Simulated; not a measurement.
C3H9NO at 11 levels of theory: results, times and hardware

C3H9NO (SMILES CCC(N)O) has 14 atoms, and is taken here as neutral and with spin multiplicity 1. A run at the CCSD(T)/def2-TZVPP level (281 basis functions) finished in 5.0 min, on 4 threads of an Arm Neoverse V1.

Neighbour distances include: C–O 1.41 Å, C–N 1.45 Å, C–C 1.52 Å, O–H 0.96 Å. Single points, run with an electronic-structure code. Hardware for each run: 4 threads of an Arm Neoverse V1.

Method      Basis                       Energy (hartree)  Correlation energy (hartree)  HOMO–LUMO gap (eV)  Dipole (D)  Wall time  Notes
LDA         def2-TZVPP (281 functions)  −247.69917        –                             5.90                –           1.6 s
revPBE-D4   def2-TZVPP (281 functions)  −249.76605        –                             5.92                –           2.5 s
B97M-V      def2-TZVPP (281 functions)  −249.78607        –                             6.59                –           11 s
r²SCAN-D4   def2-TZVPP (281 functions)  −249.67517        –                             6.97                1.70        6.0 s      also forces
HSE06-D4    def2-TZVPP (281 functions)  −249.51987        –                             7.45                –           3.4 s
PBE0-D4     def2-TZVPP (281 functions)  −249.53428        –                             8.22                –           3.4 s
r²SCANh-D4  def2-TZVPP (281 functions)  −249.66407        –                             7.77                –           5.5 s
PBE-QIDH    def2-TZVPP (281 functions)  −249.49539        –                             –                   –           6.5 s      5 frozen orbitals
MP2         def2-QZVPP (555 functions)  −249.32232        −1.05274                      –                   –           34 s       5 frozen orbitals
RPA@PBE     def2-TZVPP (281 functions)  −249.80243        −1.59507                      –                   –           7.0 s      5 frozen orbitals
CCSD(T)     def2-TZVPP (281 functions)  −249.32268        −1.06509                      –                   –           5.0 min    5 frozen orbitals

At the same numerical settings on the same kind of machine, PBE-QIDH/def2-TZVPP took about 4.2 times as long as LDA/def2-TZVPP, RPA@PBE/def2-TZVPP about 4.5 times and CCSD(T)/def2-TZVPP about 190 times. No ratio to LDA/def2-TZVPP is drawn for r²SCAN-D4/def2-TZVPP or MP2/def2-QZVPP, since the runs differ in settings.

The CCSD(T)/def2-TZVPP run was launched with:
    dft run in.yaml --threads 4 --pin off --events-out ev --progress --plain --max-ram 10444MiB

Each time is the wall time of a single run on a shared host, where other jobs can slow it. The times of the program are those of a development build of December 2026. Unless noted, its times include a search for a lower state from other starts. The results hold for the settings shown, and need not be converged.
